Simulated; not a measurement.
# The cost of calculations on C2H7F2NOSi

C2H7F2NOSi (SMILES CN[Si](F)(F)OC) has 14 atoms, and is taken here as neutral and with spin multiplicity 1. A run at the CCSD(T)/def2-TZVPP level (326 basis functions) needed 28 s, on one NVIDIA H100 GPU and 2 threads of an AMD EPYC 7R13 (Zen 3). Every run below took under a minute.

Neighbour distances include: Si–F 1.58 to 1.59 Å, Si–O 1.61 Å, Si–N 1.68 Å, C–O 1.41 Å. Single points, computed with an electronic-structure code. Each run used one NVIDIA H100 GPU and 2 threads of an AMD EPYC 7R13 (Zen 3).

| Method | Basis | Energy (hartree) | Correlation energy (hartree) | HOMO–LUMO gap (eV) | Dipole (D) | Wall time | Notes |
| --- | --- | --- | --- | --- | --- | --- | --- |
| PBE-D4 | def2-TZVPP (326 functions) | −699.39045 | – | 5.91 | 3.12 | 6.0 s | also forces |
| r²SCAN-D4 | def2-TZVPP (326 functions) | −699.76467 | – | 6.87 | 3.18 | 7.0 s | also forces |
| PBE0-D4 | def2-TZVPP (326 functions) | −699.43725 | – | 8.23 | – | 6.0 s |  |
| ωB97M-V | def2-TZVPP (326 functions) | −699.83493 | – | 12.05 | 3.23 | 11 s | also forces |
| ωB97X-V | def2-TZVPP (326 functions) | −699.80627 | – | 12.59 | – | 8.5 s |  |
| B2PLYP | def2-TZVPP (326 functions) | −699.59869 | – | – | – | 7.0 s | 11 frozen orbitals |
| MP2 | def2-QZVPP (622 functions) | −698.90007 | −1.51793 | – | – | 8.0 s | 11 frozen orbitals |
| CCSD(T) | def2-TZVPP (326 functions) | −698.83970 | −1.48753 | – | – | 28 s | 11 frozen orbitals |

No ratio to PBE-D4/def2-TZVPP is drawn for the higher levels, because of different settings or a GPU on a shared host.

The CCSD(T)/def2-TZVPP run was launched with `dft run in.yaml --threads 2 --pin off --events-out ev --progress --plain --max-ram 22528MiB --backend cuda --devices 0, --max-vram 18GiB`.

Each time is the wall time of a single run on a host shared with other jobs, which makes it rough. Other jobs may have used the GPU too. The program was a development build of December 2026, and later builds may differ in speed. Unless noted, its times include a search for a lower state from other starts. The results hold for the settings shown, and need not be converged.
